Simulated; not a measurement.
# Timings for CHFS: HF and r²SCAN

CHFS has 4 atoms, and is taken here with a charge of +1 and with spin multiplicity 2. A run at the r²SCAN-D4/def2-SVP level (51 basis functions) took 2.0 s, on 1 thread of an Arm Neoverse V1. Every run below took under ten seconds.

Neighbour distances: C–S 1.50 Å, F–H 0.95 Å. No bond of normal length joins CS and HF, which come within 1.90 Å. Single points, computed with an electronic-structure code. Settings: unrestricted. Each run used 1 thread of an Arm Neoverse V1.

| Method | Basis | Energy (hartree) | Wall time | Notes |
| --- | --- | --- | --- | --- |
| r²SCAN-D4 | def2-SVP (51 functions) | −535.94117 | 2.0 s | no search from other starts |
| HF | STO-3G (20 functions) | −528.82502 | 0.18 s |  |

No cost ratio is given, since the runs differ in settings. ⟨S²⟩ of the unrestricted determinant reaches 1.46, against 0.75 for a pure spin state.

The r²SCAN-D4/def2-SVP run was launched with `dft run input.yaml --threads 1 --pin off --max-ram 2610MiB --events-out events.jsonl --progress --plain --runs-dir runs`.

Times are wall-clock times, each measured once on a shared host, where other jobs can slow it. The program was a development build of December 2026, and later builds may differ in speed. Unless noted, its times include a search for a lower state from other starts. The results hold for the settings shown, and need not be converged.
